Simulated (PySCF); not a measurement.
# Timings for C2H10SSi3: LC-ωPBE and PBE0

C2H10SSi3 (SMILES CC(=S)[SiH]([SiH3])[SiH3]) has 16 atoms, and is taken here as neutral and with spin multiplicity 1. An NMR calculation at the PBE0/pcSseg-1 level (180 basis functions) finished in 28 s in PySCF, on 1 thread of an Arm Neoverse V2. Every run below took under a minute.

Neighbour distances include: Si–Si 2.33 Å, C–S 1.63 Å, Si–C 1.90 Å, C–C 1.49 Å. NMR calculations, run with PySCF 2.14.0 (with in-house routines). Settings: pcSseg-1 (180 functions); density fitting. Hardware for each run: 1 thread of an Arm Neoverse V2.
- LC-ωPBE: 35 s; mean C shielding −14.2 ppm, mean H shielding 28.14 ppm, HOMO–LUMO gap 8.72 eV
- PBE0 (also field gradients and a triplet excitation): 28 s; mean C shielding −9.0 ppm, mean H shielding 27.95 ppm, HOMO–LUMO gap 3.86 eV

No cost ratio is given, since the runs differ in settings.

Times are wall-clock times, each measured once on a shared host, where other jobs can slow it. Results belong to these settings; their convergence is not shown here.
